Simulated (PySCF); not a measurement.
# C8H7N: results and run times by method

C8H7N (SMILES C1=C(c2ccncc2)C1) has 16 atoms, and is taken here as neutral and with spin multiplicity 1. A run at the PBE0/def2-SVP level (161 basis functions) took 4.9 s in PySCF, on 1 thread of an AMD EPYC 9R05. Every run below took under a minute.

Neighbour distances: C–N 1.32 Å, C–C 1.31 to 1.50 Å, C–H 1.06 to 1.09 Å. Single point, computed with PySCF 2.14.0 (with in-house routines). Settings: def2-SVP (161 functions); density fitting; continuum solvent, chloroform. PBE0 took 4.9 s on 1 thread of an AMD EPYC 9R05. Result: energy −363.03610 hartree, HOMO–LUMO gap 5.21 eV, dipole 2.55 D.

The geometry is the same as above. NMR calculation with field gradients and fields on a grid, computed with PySCF 2.14.0 (with in-house routines). Settings: pcSseg-1 (188 functions); density fitting; continuum solvent, chloroform. KT2 took 15 s on 1 thread of an AMD EPYC 9R05. Result: mean C shielding 73.7 ppm, mean H shielding 25.48 ppm, HOMO–LUMO gap 3.37 eV.

Each time is the wall time of a single run on a shared host, where other jobs can slow it. Results belong to these settings; their convergence is not shown here.
